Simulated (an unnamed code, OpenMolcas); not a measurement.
# BBrF: results and run times by method

BBrF has 3 atoms, and is taken here with a charge of −1 and with spin multiplicity 1. A run at the revPBE0-D3(BJ)/aug-pcseg-2 level (151 basis functions) took 1.4 s in the unnamed code, on 4 threads of an Arm Neoverse V1.

Neighbour distances: B–Br 1.88 Å, B–F 1.31 Å. Single point, computed with OpenMolcas 26.06. Settings: pcseg-2 (103 functions), HF. Result: energy −2696.61880 hartree, HOMO–LUMO gap 8.62 eV.

Another geometry was used too. Neighbour distances: B–Br 2.13 Å, B–F 1.45 Å. The geometry need not be a minimum. Single point with forces, computed with the unnamed code. Settings: aug-pcseg-2 (151 functions). revPBE0-D3(BJ) took 1.4 s on 4 threads of an Arm Neoverse V1. Result: energy −2698.75585 hartree.

The revPBE0-D3(BJ)/aug-pcseg-2 run was launched with `dft run in.yaml --threads 4 --pin off --events-out ev --progress --plain --max-ram 10444MiB`.

Times are wall-clock times, each measured once on a shared host, where other jobs can slow it. The times of the unnamed code are those of a development build of December 2026. Unless noted, its times include a search for a lower state from other starts. The results hold for the settings shown, and need not be converged.
